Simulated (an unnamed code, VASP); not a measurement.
# What PBEsol cost for Cd6Se4S2

The system is an interface cell of composition Cd6Se4S2. A run at the HSE06+SOC level (12 atoms, 4×4×1 k mesh) finished in the unnamed code, on one NVIDIA GB300 GPU and 8 threads of an Arm Neoverse V2.

Cell: 12 atoms, edges of 4.302, 4.302 and 20.485 Å, angles of 90°, 90° and 120°. Single points with forces and stress, computed with VASP 6.6.1. Settings: no spin polarisation.

| Method | Basis | k mesh | Gap (eV) | Largest force (eV/Å) | Wall time | Hardware |
| --- | --- | --- | --- | --- | --- | --- |
| PBEsol | PAW (Cd, S, Se), 400 eV | 6×6×1 | 0.59 | 0.005 | 3.8 min | 1 MPI rank, Intel Xeon (Emerald Rapids) |
| r²SCAN | PAW (Cd, S, Se), 440 eV | 4×4×1 | 1.18 | 0.019 | 4.1 min | 1 MPI rank, AMD EPYC (Zen 5) |

No ratio is drawn from the two times, since the runs differ in hardware and settings. The time of r²SCAN includes a first step with PBE, which took 54 s.

The cell is the same as above. Single point with forces, populations and analysis of states, computed with the unnamed code. Settings: plane waves to 420 eV with PAW; a 4×4×1 k mesh; noncollinear spin. Result: gap 1.54 eV, largest force 0.022 eV/Å.

The HSE06+SOC run was launched with `dft run in.yaml --threads 8 --pin off --max-ram 118750MiB --runs-dir r --events-out ev --progress --plain --backend cuda --devices 0,`.

Times are wall-clock times, each measured once on a shared host, where other jobs can slow it. The unnamed code was a development build of December 2026. Gaps lie between the cell's highest filled and lowest empty level on the k mesh. The results hold for the settings shown, and need not be converged.
